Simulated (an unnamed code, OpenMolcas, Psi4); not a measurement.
How long does CCSD(T) take for SiOCl3?

SiOCl3 has 5 atoms, and is taken here with a charge of +1 and with spin multiplicity 1. A run at the CCSD(T)/def2-SVP level (86 basis functions) took 59 s in OpenMolcas, on 1 thread of an Intel Xeon 6975P-C (Granite Rapids).

Neighbour distances: Si–Cl 2.02 Å, Si–O 1.65 Å. Single points, computed with the unnamed code. Settings: def2-SVP (86 functions). Each run used 1 thread of an Arm Neoverse V2.

Method    Energy (hartree)  Correlation energy (hartree)  HOMO–LUMO gap (eV)  Notes
PBE       −1743.61985       –                             –
SVWN5     −1738.28269       –                             –
r²SCAN    −1744.24420       –                             –
HF        −1741.31506       –                             6.60
B3LYP     −1744.42960       –                             0.95
HSE06     −1743.68406       –                             0.49
PBE0      −1743.71453       –                             1.23
B2PLYP    −1743.74776       –                             –                   21 frozen orbitals
MP2       −1741.95873       −0.64366                      –                   21 frozen orbitals
RPA@PBE0  −1742.27560       −1.02782                      –                   21 frozen orbitals
BCCD(T)   −1742.08214       −0.76708                      –                   21 frozen orbitals

No ratio to PBE is drawn for the higher levels, because of different settings or searches for a lower state. MP2 gives 84 % of the correlation energy of BCCD(T).

The geometry is the same as above. Single points, run with Psi4 1.11. Settings: def2-SVP (86 functions).

Method  Energy (hartree)  Correlation energy (hartree)  HOMO–LUMO gap (eV)  Notes
HF      −1741.31506       –                             6.60
HSE06   −1743.79269       –                             0.37
B2PLYP  −1743.74786       –                             –                   21 frozen orbitals; density fitting for correlation
MP2     −1741.95873       −0.64366                      –                   21 frozen orbitals
MP3     −1741.99629       −0.68123                      –                   21 frozen orbitals

No ratio to HF is drawn for the higher levels, since the runs differ in hardware or settings.

The geometry is the same as above. Single points, computed with OpenMolcas 26.06. Settings: def2-SVP (86 functions). Each run used 1 thread of an Intel Xeon 6975P-C (Granite Rapids).

Method   Energy (hartree)  Correlation energy (hartree)  HOMO–LUMO gap (eV)  Wall time  Notes
PBE      −1743.61985       –                             0.52                59 s
r²SCAN   −1744.24417       –                             0.32                50 s
HF       −1741.31506       –                             6.60                7.2 s
PBE0     −1743.71415       –                             1.11                24 s
B2PLYP   −1743.74776       –                             –                   46 s       21 frozen orbitals
MP2      −1741.95873       −0.64366                      –                   7.2 s      21 frozen orbitals
CCSD(T)  −1742.11755       −0.80248                      –                   59 s       21 frozen orbitals

On like hardware and at like settings, B2PLYP took about 0.78 times as long as PBE, MP2 about 0.12 times and CCSD(T) about as long. A ratio under one can come from fewer iterations or a quieter host. MP2 gives 80 % of the correlation energy of CCSD(T).

The CCSD(T) run was launched with:
    pymolcas calc.inp > calc.log

Times are wall-clock times, each measured once on a shared host, where other jobs can slow it. The results hold for the settings shown, and need not be converged.
